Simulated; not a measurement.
# How long does r²SCAN take for Sr2Yb2Ge3?

The system is a crystal of composition Sr2Yb2Ge3. A run at the r²SCAN level (7 atoms, 12×12×12 k mesh) took 2.4 min, on 1 thread of an AMD EPYC 9R45 (Zen 5). Every run below took under five minutes.

Cell: 7 atoms, space group R-3m, edges of 12.700 Å, angles of 21.4°, 33.98 Å³ per atom. Single points with forces and stress, computed with an electronic-structure code. Settings: a 12×12×12 k mesh; no spin polarisation. Hardware for each run: 1 thread of an AMD EPYC 9R45 (Zen 5).
- PBE (plane waves to 420 eV with PAW; also bands on a path, DOS, Bader charges, populations and fields on a grid): 3.5 min; no gap, pressure 0.0 GPa, largest force 0.005 eV/Å
- r²SCAN (plane waves to 500 eV with PAW): 2.4 min; no gap, pressure −0.7 GPa, largest force 0.119 eV/Å

No ratio is drawn from the two times, since the runs differ in settings.

The r²SCAN run was launched with `dft run input.yaml --threads 1 --pin off --max-ram 2560MiB --backend cpu --events-out ev --progress --plain --runs-dir out`.

Each time is the wall time of a single run on a host shared with other jobs, which makes it rough. The times of the program are those of a development build of December 2026. The results hold for the settings shown, and need not be converged.
